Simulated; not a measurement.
# How long does r²SCAN take for GdZn5?

The system is a crystal of composition GdZn5. A relaxation of cell and atoms at the r²SCAN level (6 atoms, 9×9×8 k mesh) needed 46 s, on 8 threads of an Intel Xeon Platinum 8488C (Sapphire Rapids).

Starting cell: 6 atoms, space group P6/mmm, edges of 5.422, 5.422 and 4.196 Å, angles of 90°, 90° and 120°, 17.81 Å³ per atom. Relaxations of cell and atoms, computed with an electronic-structure code. Further output: populations. Settings: a 9×9×8 k mesh; spin-polarised.
- PBE (plane waves to 420 eV with PAW; also fields on a grid): 42 s on 8 threads of an Arm Neoverse V1; relaxed volume 17.40 Å³/atom, no gap, net moment 7.19 μB
- PBEsol (plane waves to 420 eV with PAW; also fields on a grid): 28 s on 8 threads of an Intel Xeon 6975P-C (Granite Rapids); relaxed volume 16.41 Å³/atom, no gap, net moment 7.20 μB
- r²SCAN (plane waves to 500 eV with PAW): 46 s on 8 threads of an Intel Xeon Platinum 8488C (Sapphire Rapids); relaxed volume 16.75 Å³/atom, no gap, net moment 7.31 μB

No ratio to PBE is drawn for r²SCAN, since the runs differ in hardware and settings.

The r²SCAN run was launched with `dft run input.yaml --threads 8 --pin off --max-ram 14336MiB --backend cpu --events-out ev --progress --plain --runs-dir out`.

Each time is the wall time of a single run on a host shared with other jobs, which makes it rough. The program was a development build of December 2026, and later builds may differ in speed. Some runs may not have reached the lowest state. The results hold for the settings shown, and need not be converged.
